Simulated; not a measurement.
What PBE and CCSD(T) cost for SiN2H

SiN2H has 4 atoms, and is taken here with a charge of +1 and with spin multiplicity 3, which need not be its ground state. A run at the CCSD(T)/cc-pVDZ level (51 basis functions) needed 2.8 s, on 1 thread of an Arm Neoverse V1. Every run below took under ten seconds.

Neighbour distances: Si–N 1.66 Å, N–N 1.55 Å, Si–H 1.47 Å. Single points, run with an electronic-structure code. Settings: unrestricted. Each run used 1 thread of an Arm Neoverse V1.

Method   Basis                   Energy (hartree)  Correlation energy (hartree)  Wall time  Notes
BLYP     cc-pVDZ (51 functions)  −399.05697        –                             2.4 s
PBE      cc-pVDZ (51 functions)  −398.80224        –                             2.4 s
r²SCAN   cc-pVDZ (51 functions)  −398.98347        –                             3.3 s
HF       cc-pVDZ (51 functions)  −397.90968        –                             1.2 s
HSE06    cc-pVDZ (51 functions)  −398.80261        –                             1.9 s
PBE0     cc-pVDZ (51 functions)  −398.81344        –                             1.7 s
ωB97M-V  cc-pVDZ (51 functions)  −399.01082        –                             6.5 s
B2PLYP   cc-pVDZ (51 functions)  −398.84269        –                             3.2 s      7 frozen orbitals
MP2      6-31G (33 functions)    −397.99181        −0.23644                      2.0 s      7 frozen orbitals; also forces
RPA@PBE  cc-pVDZ (51 functions)  −398.48859        −0.62258                      4.4 s      7 frozen orbitals
CCSD(T)  cc-pVDZ (51 functions)  −398.32490        −0.41522                      2.8 s      7 frozen orbitals

No ratio to PBE/cc-pVDZ is drawn for the higher levels, because of different settings or searches for a lower state. ⟨S²⟩ of the unrestricted determinant reaches 2.32, against 2.00 for a pure spin state. The T1 diagnostic reaches 0.059, so coupled cluster is less dependable here than usual.

The CCSD(T)/cc-pVDZ run was launched with:
    dft run in.yaml --threads 1 --pin off --events-out ev --progress --plain --max-ram 2393MiB

Each time is the wall time of a single run on a shared host, where other jobs can slow it. The program was a development build of December 2026, and later builds may differ in speed. Unless noted, its times include a search for a lower state from other starts. The results hold for the settings shown, and need not be converged.
